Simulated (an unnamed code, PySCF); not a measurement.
How long does CCSD(T) take for C2H2N2O2Si?

C2H2N2O2Si (SMILES O=C=N[SiH2]N=C=O) has 9 atoms, and is taken here as neutral and with spin multiplicity 1. A run at the CCSD(T)/def2-TZVPP level (256 basis functions) took 6.3 min in the unnamed code, on 4 threads of an Arm Neoverse N1.

Neighbour distances: Si–N 1.70 Å, C–O 1.16 Å, C–N 1.19 Å, Si–H 1.48 Å. Single points, computed with the unnamed code. Each run used 4 threads of an Arm Neoverse N1.

Method        Basis                       Energy (hartree)  Correlation energy (hartree)  HOMO–LUMO gap (eV)  Dipole (D)  Wall time  Notes
BLYP-D4       def2-TZVPP (256 functions)  −627.06728        –                             6.28                –           3.3 s
revPBE-D4     def2-TZVPP (256 functions)  −626.97286        –                             6.30                –           3.1 s
B97M-V        def2-TZVPP (256 functions)  −626.97234        –                             6.98                –           13 s
r²SCAN-D4     def2-TZVPP (256 functions)  −626.91090        –                             6.89                2.07        7.5 s      also forces
CAM-B3LYP-D4  def2-TZVPP (256 functions)  −626.98490        –                             11.01               –           6.0 s
HSE06-D4      def2-TZVPP (256 functions)  −626.58893        –                             7.79                –           5.5 s
PBE0-D4       def2-TZVPP (256 functions)  −626.61123        –                             8.57                –           5.5 s
PBE-QIDH      def2-TZVPP (256 functions)  −626.46400        –                             –                   –           9.5 s      11 frozen orbitals
MP2           def2-QZVPP (472 functions)  −626.07288        −1.32905                      –                   –           32 s       11 frozen orbitals
RPA@PBE       def2-TZVPP (256 functions)  −626.53331        −1.90270                      –                   –           9.0 s      11 frozen orbitals
CCSD(T)       def2-TZVPP (256 functions)  −626.02020        −1.29994                      –                   –           6.3 min    11 frozen orbitals

With matching settings and hardware, PBE-QIDH/def2-TZVPP took about 2.9 times as long as BLYP-D4/def2-TZVPP, RPA@PBE/def2-TZVPP about 2.7 times and CCSD(T)/def2-TZVPP about 110 times. No ratio to BLYP-D4/def2-TZVPP is drawn for r²SCAN-D4/def2-TZVPP or MP2/def2-QZVPP, since the runs differ in settings.

Another geometry was used too. Neighbour distances: Si–N 1.71 Å, C–O 1.17 Å, C–N 1.20 Å, Si–H 1.48 Å. NMR calculations, run with PySCF 2.14.0 (with in-house routines). Settings: pcSseg-1 (136 functions); density fitting. Each one ran with 1 thread of an Intel Xeon Platinum 8488C (Sapphire Rapids).

Method  Mean C shielding (ppm)  Mean H shielding (ppm)  HOMO–LUMO gap (eV)  Notes
KT2     66.8                    26.01                   6.44
PBE0    58.5                    26.29                   8.75                also field gradients and fields on a grid

The CCSD(T)/def2-TZVPP run was launched with:
    dft run in.yaml --threads 4 --pin off --events-out ev --progress --plain --max-ram 10444MiB

Each time is the wall time of a single run on a shared host, where other jobs can slow it. The times of the unnamed code are those of a development build of December 2026. Unless noted, its times include a search for a lower state from other starts. The results hold for the settings shown, and need not be converged.
